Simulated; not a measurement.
# The cost of calculations on HfO

HfO has 2 atoms, and is taken here with a charge of +1 and with spin multiplicity 4, which need not be its ground state. A run at the CCSD(T)/def2-QZVPP level (138 basis functions) finished in 15 s, on one NVIDIA H100 GPU and 2 threads of an AMD EPYC 7R13 (Zen 3). Every run below took under five minutes.

Neighbour distances: Hf–O 1.91 Å. Single points, computed with an electronic-structure code. Settings: core potential.

| Method | Basis | Energy (hartree) | Correlation energy (hartree) | Wall time | Hardware | Notes |
| --- | --- | --- | --- | --- | --- | --- |
| LDA | def2-SVP (46 functions) | −122.07895 | – | 2.3 s | 1 thread, Intel Xeon 6975P-C (Granite Rapids) | unrestricted |
| PBE | def2-SVP (46 functions) | −122.70142 | – | 9.0 s | 1 thread, Intel Xeon 6975P-C (Granite Rapids) | unrestricted |
| r²SCAN | def2-SVP (46 functions) | −122.74858 | – | 14 s | 1 thread, Intel Xeon 6975P-C (Granite Rapids) | unrestricted; also forces |
| HF | def2-SVP (46 functions) | −121.95330 | – | 1.1 s | 1 thread, Intel Xeon 6975P-C (Granite Rapids) | unrestricted |
| B3LYP | def2-SVP (46 functions) | −122.77627 | – | 6.5 s | 1 thread, Intel Xeon 6975P-C (Granite Rapids) | unrestricted |
| CAM-B3LYP | def2-SVP (46 functions) | −122.68871 | – | 5.5 s | 1 thread, Intel Xeon 6975P-C (Granite Rapids) | unrestricted |
| ωB97M-V | def2-SVP (46 functions) | −122.65639 | – | 36 s | 1 thread, Intel Xeon 6975P-C (Granite Rapids) | unrestricted; also forces |
| B2PLYP | def2-SVP (46 functions) | −122.52949 | – | 7.5 s | 1 thread, Intel Xeon 6975P-C (Granite Rapids) | 5 frozen orbitals; unrestricted |
| MP2 | def2-SVP (46 functions) | −122.23848 | −0.28518 | 1.6 s | 1 thread, Intel Xeon 6975P-C (Granite Rapids) | no frozen orbitals; unrestricted; also forces |
| RPA@PBE | def2-SVP (46 functions) | −122.25080 | −0.32651 | 15 s | 1 thread, Intel Xeon 6975P-C (Granite Rapids) | 5 frozen orbitals; unrestricted |
| CCSD(T) | def2-SVP (46 functions) | −122.14648 | −0.19318 | 18 s | 1 thread, Intel Xeon 6975P-C (Granite Rapids) | 5 frozen orbitals; unrestricted; also forces |
| CCSD(T) | def2-QZVPP (138 functions) | −122.33247 | −0.26409 | 15 s | 1 × NVIDIA H100 + 2 threads, AMD EPYC 7R13 (Zen 3) | 5 frozen orbitals; unrestricted |
| CCSDT | def2-SVP (46 functions) | −122.14477 | −0.19708 | 3.3 min | 1 thread, Intel Xeon 6975P-C (Granite Rapids) | 5 frozen orbitals; restricted open-shell; also forces |
| CCSDT(Q) | def2-SVP (46 functions) | −122.14776 | −0.19446 | 31 s | 1 thread, Intel Xeon 6975P-C (Granite Rapids) | 5 frozen orbitals; unrestricted |

No ratio to PBE/def2-SVP is drawn for the higher levels, because of different hardware or settings or searches for a lower state. CCSDT(Q)/def2-SVP lies 1.28 millihartree below CCSD(T)/def2-SVP.

The CCSD(T)/def2-QZVPP run was launched with `dft run in.yaml --threads 2 --pin off --events-out ev --progress --plain --max-ram 16896MiB --backend cuda --devices 0, --max-vram 18GiB`.

Each time is the wall time of a single run on a shared host, where other jobs can slow it. Other jobs may have used the GPU too. The times of the program are those of a development build of December 2026. Unless noted, its times include a search for a lower state from other starts. The results hold for the settings shown, and need not be converged.
